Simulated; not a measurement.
# What PBE and PBE0 cost for C5H15NSn

C5H15NSn has 22 atoms, and is taken here as neutral and with spin multiplicity 3, which need not be its ground state. A run at the PBE0-D4/def2-TZVP level (326 basis functions) finished in 2.0 min, on 4 threads of an Intel Xeon at 2.5 GHz. Every run below took under five minutes.

Neighbour distances include: Sn–N 2.05 Å, Sn–C 2.17 Å, C–N 1.45 to 1.46 Å, C–C 1.53 Å. Single points, run with an electronic-structure code. Settings: def2-TZVP (326 functions); unrestricted; no search from other starts; core potential. Each one ran with 4 threads of an Intel Xeon at 2.5 GHz.

| Method | Energy (hartree) | Wall time | Notes |
| --- | --- | --- | --- |
| PBE-D4 | −468.17917 | 43 s | started from an earlier run |
| r²SCAN-D4 | −468.44699 | 61 s | started from an earlier run |
| PBE0-D4 | −468.22389 | 2.0 min |  |

No ratio to PBE-D4 is drawn for r²SCAN-D4 or PBE0-D4, because of different settings or a start from an earlier run.

The PBE0-D4 run was launched with `dft run in.yaml --threads 4 --pin off --events-out ev --progress --plain --max-ram 4787MiB`.

Times are wall-clock times, each measured once on a host shared with other jobs, which makes it rough. The program was a development build of December 2026, and later builds may differ in speed. The results hold for the settings shown, and need not be converged.
